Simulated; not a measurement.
# The cost of calculations on Cu2PbSn

The system is a crystal of composition Cu2PbSn. A relaxation of cell and atoms at the r²SCAN level (12 atoms, 6×6×6 k mesh) took 5.0 min, on 2 threads of an Intel Xeon Platinum 8488C (Sapphire Rapids).

Starting cell: 12 atoms, space group P-6m2, edges of 6.602 Å, angles of 67.4°, 19.63 Å³ per atom. Relaxation of cell and atoms, run with an electronic-structure code. Settings: plane waves to 500 eV with PAW; a 6×6×6 k mesh; no spin polarisation. r²SCAN took 5.0 min on 2 threads of an Intel Xeon Platinum 8488C (Sapphire Rapids). Result: relaxed volume 19.68 Å³/atom, no gap.

Starting cell: 12 atoms, space group C2, edges of 6.555 Å, angles of 67.5°, 19.26 Å³ per atom. Relaxation of cell and atoms, run with an electronic-structure code. Settings: plane waves to 420 eV with PAW; a 6×6×6 k mesh; no spin polarisation. PBEsol took 19 min on 2 threads of an Intel Xeon at 2.5 GHz (Skylake/Cascade Lake). Result: relaxed volume 19.26 Å³/atom, no gap.

The r²SCAN run was launched with `dft run input.yaml --threads 2 --pin off --max-ram 5120MiB --backend cpu --events-out ev --progress --plain --runs-dir out`.

Times are wall-clock times, each measured once on a shared host, where other jobs can slow it. The program was a development build of December 2026, and later builds may differ in speed. Results belong to these settings; their convergence is not shown here.
